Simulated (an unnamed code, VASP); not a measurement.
# The cost of calculations on CsPbBr3

The system is a crystal of composition CsPbBr3. A relaxation of cell and atoms at the r²SCAN+rVV10 level (10 atoms, 4×4×4 k mesh) finished in 5.4 min in the unnamed code, on 4 threads of an Arm Neoverse V1.

Starting cell: 10 atoms, space group Amm2, edges of 5.965, 8.116 and 8.116 Å, angles of 89.9°, 90° and 90°, 39.29 Å³ per atom. Relaxation of cell and atoms, run with the unnamed code. Settings: plane waves to 500 eV with PAW; a 4×4×4 k mesh; no spin polarisation. r²SCAN+rVV10 took 5.4 min on 4 threads of an Arm Neoverse V1. Result: relaxed volume 39.54 Å³/atom, gap 2.09 eV.

The cell is the same as at the start above. Single point with forces and stress, run with VASP 6.6.1. Settings: plane waves to 500 eV with PAW (Br, Cs_sv, Pb_d); a 4×4×4 k mesh; no spin polarisation; PBEsol, with 1 MPI rank on an Intel Xeon. Result: gap 1.68 eV, pressure 0.0 GPa.

The r²SCAN+rVV10 run was launched with `dft run input.yaml --threads 4 --pin off --max-ram 4608MiB --backend cpu --events-out ev --progress --plain --runs-dir out`.

Times are wall-clock times, each measured once on a shared host, where other jobs can slow it. The unnamed code was a development build of December 2026, and later builds may differ in speed. Gaps are read on the k mesh, which can miss the band edges. Results belong to these settings; their convergence is not shown here.
